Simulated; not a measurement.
# What PBE and CCSDT(Q) cost for RuH

RuH has 2 atoms, and is taken here with a charge of +1 and with spin multiplicity 5, which need not be its ground state. A run at the CCSDT(Q)/def2-TZVPP level (70 basis functions) finished in 13 s, on one NVIDIA H100 GPU and 2 threads of an AMD EPYC 7R13 (Zen 3). Every run below took under a minute.

Neighbour distances: Ru–H 1.75 Å. Single points, computed with an electronic-structure code. Settings: unrestricted; core potential.

| Method | Basis | Energy (hartree) | Correlation energy (hartree) | Wall time | Hardware | Notes |
| --- | --- | --- | --- | --- | --- | --- |
| PBE | def2-TZVPP (70 functions) | −95.11165 | – | 12 s | 1 thread, AMD EPYC 7R13 (Zen 3) |  |
| r²SCAN | def2-TZVPP (70 functions) | −95.13867 | – | 25 s | 1 thread, AMD EPYC 7R13 (Zen 3) |  |
| HF | def2-TZVPP (70 functions) | −94.42615 | – | 2.0 s | 1 thread, AMD EPYC 7R13 (Zen 3) |  |
| B3LYP | def2-TZVPP (70 functions) | −95.13375 | – | 6.5 s | 1 thread, AMD EPYC 7R13 (Zen 3) |  |
| PBE0 | def2-TZVPP (70 functions) | −95.09009 | – | 6.0 s | 1 thread, AMD EPYC 7R13 (Zen 3) |  |
| ωB97M-V | def2-TZVPP (70 functions) | −95.00754 | – | 19 s | 1 thread, AMD EPYC 7R13 (Zen 3) |  |
| B2PLYP | def2-TZVPP (70 functions) | −94.91523 | – | 9.0 s | 1 thread, AMD EPYC 7R13 (Zen 3) | 4 frozen orbitals |
| RPA@PBE | def2-TZVPP (70 functions) | −94.72427 | −0.32046 | 23 s | 1 thread, AMD EPYC 7R13 (Zen 3) | 4 frozen orbitals |
| CCSD(T) | def2-TZVPP (70 functions) | −94.61743 | −0.19127 | 13 s | 1 thread, AMD EPYC 7R13 (Zen 3) | 4 frozen orbitals |
| CCSD(T) | def2-QZVPP (118 functions) | −94.63073 | −0.20220 | 21 s | 1 × NVIDIA H100 + 2 threads, AMD EPYC 7R13 (Zen 3) | 4 frozen orbitals |
| CCSDT(Q) | def2-TZVPP (70 functions) | −94.61811 | −0.19195 | 13 s | 1 × NVIDIA H100 + 2 threads, AMD EPYC 7R13 (Zen 3) | 4 frozen orbitals |

No ratio to PBE/def2-TZVPP is drawn for the higher levels, because of different hardware or settings or searches for a lower state. CCSDT(Q)/def2-TZVPP lies 0.68 millihartree below CCSD(T)/def2-TZVPP. The T1 diagnostic reaches 0.047, so coupled cluster is less dependable here than usual.

The CCSDT(Q)/def2-TZVPP run was launched with `dft run in.yaml --threads 2 --pin off --events-out ev --progress --plain --max-ram 24576MiB --backend cuda --devices 0, --max-vram 18GiB`.

Times are wall-clock times, each measured once on a host shared with other jobs, which makes it rough. Other jobs may have used the GPU too. The program was a development build of December 2026, and later builds may differ in speed. Unless noted, its times include a search for a lower state from other starts. The results hold for the settings shown, and need not be converged.
